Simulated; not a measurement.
The cost of calculations on CH4BCl2F

CH4BCl2F has 9 atoms, and is taken here as neutral and with spin multiplicity 1. A run at the CCSD(T)/def2-TZVPP level (233 basis functions) needed 2.0 min, on 4 threads of an Arm Neoverse V1. Every run below took under five minutes.

Neighbour distances: B–Cl 1.78 Å, B–F 1.60 Å, B–C 1.72 Å, C–H 1.09 Å. No bond of normal length joins CH3BCl2F and H, which come within 1.15 Å. The geometry comes from a search for a transition state. Single points, run with an electronic-structure code. Each one ran with 4 threads of an Arm Neoverse V1.

Method     Basis                       Energy (hartree)  Correlation energy (hartree)  HOMO–LUMO gap (eV)  Wall time  Notes
LDA        def2-TZVPP (233 functions)  −1081.49608       –                             –                   1.1 s
PBE-D4     def2-TZVPP (233 functions)  −1085.19780       –                             –                   1.9 s
B97M-V     def2-TZVPP (233 functions)  −1085.49142       –                             –                   8.5 s
r²SCAN-D4  def2-TZVPP (233 functions)  −1085.61753       –                             –                   4.1 s
HF         STO-3G (37 functions)       −1071.29811       –                             –                   0.15 s
B3LYP-D4   def2-TZVPP (233 functions)  −1085.79875       –                             –                   2.6 s
PBE0-D4    def2-TZVPP (233 functions)  −1085.27991       –                             8.87                2.9 s
ωB97M-V    def2-TZVPP (233 functions)  −1085.64712       –                             –                   7.5 s
PBE-QIDH   def2-TZVPP (233 functions)  −1085.08671       –                             –                   4.7 s      13 frozen orbitals
MP2        def2-QZVPP (431 functions)  −1084.50321       −1.03914                      –                   18 s       13 frozen orbitals
RPA@PBE    def2-TZVPP (233 functions)  −1084.90072       −1.52743                      –                   4.7 s      13 frozen orbitals
CCSD(T)    def2-TZVPP (233 functions)  −1084.47046       −1.03877                      –                   2.0 min    13 frozen orbitals

At the same numerical settings on the same kind of machine, PBE-QIDH/def2-TZVPP took about 2.5 times as long as PBE-D4/def2-TZVPP, RPA@PBE/def2-TZVPP about 2.5 times and CCSD(T)/def2-TZVPP about 62 times. No ratio to PBE-D4/def2-TZVPP is drawn for MP2/def2-QZVPP, since the runs differ in settings.

The CCSD(T)/def2-TZVPP run was launched with:
    dft run in.yaml --threads 4 --pin off --events-out ev --progress --plain --max-ram 9574MiB

Each time is the wall time of a single run on a host shared with other jobs, which makes it rough. The times of the program are those of a development build of December 2026. Unless noted, its times include a search for a lower state from other starts. The results hold for the settings shown, and need not be converged.
